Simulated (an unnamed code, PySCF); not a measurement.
# What r²SCAN cost for C3H7BrSi2

C3H7BrSi2 (SMILES C#C[SiH](Br)C[SiH3]) has 13 atoms, and is taken here as neutral and with spin multiplicity 1.

Neighbour distances include: Si–Br 2.24 Å, Si–C 1.85 to 1.91 Å, C–C 1.20 Å, Si–H 1.46 to 1.47 Å. Single points, computed with the unnamed code. Hardware for each run: 4 threads of an Arm Neoverse V1.

| Method | Basis | Energy (hartree) | Wall time | Notes |
| --- | --- | --- | --- | --- |
| r²SCAN-D4 | def2-SVP (145 functions) | −3270.94981 | 2.2 s | no search from other starts |
| HF | STO-3G (58 functions) | −3232.17308 | 0.26 s |  |

No cost ratio is given, since the runs differ in settings.

Another geometry was used too. Neighbour distances include: Si–Br 2.24 Å, Si–C 1.85 to 1.91 Å, C–C 1.20 Å, Si–H 1.46 Å. NMR calculation with field gradients, run with PySCF 2.14.0 (with in-house routines). Settings: pcSseg-1 (175 functions); density fitting; PBE0. Result: mean C shielding 122.6 ppm, mean H shielding 28.74 ppm, HOMO–LUMO gap 7.54 eV.

The r²SCAN-D4/def2-SVP run was launched with `dft run input.yaml --threads 4 --pin off --max-ram 7830MiB --events-out events.jsonl --progress --plain --runs-dir runs`.

Times are wall-clock times, each measured once on a shared host, where other jobs can slow it. The unnamed code was a development build of December 2026, and later builds may differ in speed. Unless noted, its times include a search for a lower state from other starts. Results belong to these settings; their convergence is not shown here.
